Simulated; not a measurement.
# The cost of calculations on C9H5F3O3W

C9H5F3O3W has 21 atoms, and is taken here as neutral and with spin multiplicity 1. A run at the RPA@PBE/def2-SVP level (267 basis functions) needed 27 s, on 4 threads of an Arm Neoverse V1, building on an earlier run. Every run below took under a minute.

Neighbour distances include: W–C 2.00 to 2.41 Å, C–F 1.36 to 1.37 Å, C–O 1.16 to 1.17 Å, C–C 1.43 to 1.44 Å. Single points, run with an electronic-structure code. Settings: no search from other starts; core potential; started from an earlier run. Each run used 4 threads of an Arm Neoverse V1.
- PBE-D4 (def2-SVP, 267 functions): 7.5 s; energy −936.85964 hartree, HOMO–LUMO gap 3.04 eV
- r²SCAN-D4 (def2-TZVP, 535 functions): 29 s; energy −938.36791 hartree, HOMO–LUMO gap 3.27 eV
- PBE0-D4 (def2-SVP, 267 functions): 14 s; energy −936.78657 hartree, HOMO–LUMO gap 4.85 eV
- MP2 (def2-SVP, 267 functions; 15 frozen orbitals): 13 s; energy −935.03921 hartree, correlation energy −2.69404 hartree
- RPA@PBE (def2-SVP, 267 functions; 15 frozen orbitals): 27 s; energy −936.05933 hartree, correlation energy −3.88799 hartree

No ratio to PBE-D4/def2-SVP is drawn for the higher levels, because of different settings or a start from an earlier run.

The RPA@PBE/def2-SVP run was launched with `dft run in.yaml --threads 4 --pin off --events-out ev --progress --plain --max-ram 6963MiB`.

Times are wall-clock times, each measured once on a host shared with other jobs, which makes it rough. The times of the program are those of a development build of December 2026. Results belong to these settings; their convergence is not shown here.
